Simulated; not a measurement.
# CH3Cl3STi: results and run times by method

CH3Cl3STi (SMILES C[S][Ti]([Cl])([Cl])[Cl]) has 9 atoms, and is taken here as neutral and with spin multiplicity 1. A run at the CCSD(T)/def2-TZVPP level (305 basis functions) needed 5.7 min, on 8 threads of an Arm Neoverse V2. Every run below took under ten minutes.

Neighbour distances: Ti–Cl 2.17 to 2.18 Å, Ti–S 2.23 Å, C–S 1.82 Å, C–H 1.09 Å. Single points, run with an electronic-structure code. Settings: def2-TZVPP (305 functions).

| Method | Energy (hartree) | Correlation energy (hartree) | HOMO–LUMO gap (eV) | Dipole (D) | Wall time | Hardware | Notes |
| --- | --- | --- | --- | --- | --- | --- | --- |
| BLYP-D4 | −2668.53354 | – | 2.35 | – | 2.5 s | 8 threads, Arm Neoverse V2 |  |
| revPBE-D4 | −2668.10189 | – | 2.38 | – | 2.9 s | 8 threads, Arm Neoverse V2 |  |
| B97M-V | −2667.83722 | – | 2.76 | – | 11 s | 8 threads, Arm Neoverse V2 |  |
| r²SCAN-D4 | −2668.34548 | – | 2.66 | 2.25 | 6.5 s | 8 threads, Arm Neoverse V2 | also forces |
| CAM-B3LYP-D4 | −2668.55254 | – | 6.74 | – | 5.5 s | 8 threads, Arm Neoverse V2 |  |
| HSE06-D4 | −2667.61805 | – | 3.63 | – | 4.9 s | 8 threads, Arm Neoverse V2 |  |
| PBE0-D4 | −2667.65921 | – | 4.40 | – | 4.6 s | 8 threads, Arm Neoverse V2 |  |
| B2PLYP | −2667.78589 | – | – | – | 7.5 s | 8 threads, Arm Neoverse V2 | 26 frozen orbitals |
| MP2 | −2665.71189 | −1.37101 | – | – | 8.0 s | 4 threads, Arm Neoverse V2 | 26 frozen orbitals |
| RPA@PBE | −2666.41390 | −2.20098 | – | – | 5.5 s | 8 threads, Arm Neoverse V2 | 26 frozen orbitals |
| CCSD(T) | −2665.84108 | −1.50021 | – | – | 5.7 min | 8 threads, Arm Neoverse V2 | 26 frozen orbitals |

At the same numerical settings on the same kind of machine, B2PLYP took about 3.1 times as long as BLYP-D4, RPA@PBE about 2.2 times and CCSD(T) about 140 times. No ratio to BLYP-D4 is drawn for r²SCAN-D4 or MP2, since the runs differ in hardware or settings. MP2 gives 91 % of the correlation energy of CCSD(T).

The CCSD(T) run was launched with `dft run in.yaml --threads 8 --pin off --events-out ev --progress --plain --max-ram 18278MiB`.

Times are wall-clock times, each measured once on a shared host, where other jobs can slow it. The times of the program are those of a development build of December 2026. Unless noted, its times include a search for a lower state from other starts. Results belong to these settings; their convergence is not shown here.
